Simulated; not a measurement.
# SiBi2Te5: results and run times by method

The system is a crystal of composition SiBi2Te5. A run at the r²SCAN level (8 atoms, 6×6×6 k mesh) finished in 2.1 min, on 1 thread of an AMD EPYC 7R43 (Zen 3). Every run below took under ten minutes.

Cell: 8 atoms, space group I4mm, edges of 7.079 Å, angles of 111°, 111° and 106.5°, 34.06 Å³ per atom. Single points with forces and stress, computed with an electronic-structure code. Settings: a 6×6×6 k mesh; no spin polarisation. Each one ran with 1 thread of an AMD EPYC 7R43 (Zen 3).

| Method | Basis | Gap (eV) | Pressure (GPa) | Largest force (eV/Å) | Wall time | Notes |
| --- | --- | --- | --- | --- | --- | --- |
| PBE | PAW, 420 eV | none | 0.0 | 0.006 | 7.4 min | also bands on a path, DOS, Bader charges, populations and fields on a grid |
| r²SCAN | PAW, 500 eV | none | −0.6 | 0.196 | 2.1 min |  |

No ratio is drawn from the two times, since the runs differ in settings.

The r²SCAN run was launched with `dft run input.yaml --threads 1 --pin off --max-ram 2560MiB --backend cpu --events-out ev --progress --plain --runs-dir out`.

Each time is the wall time of a single run on a shared host, where other jobs can slow it. The program was a development build of December 2026, and later builds may differ in speed. The results hold for the settings shown, and need not be converged.
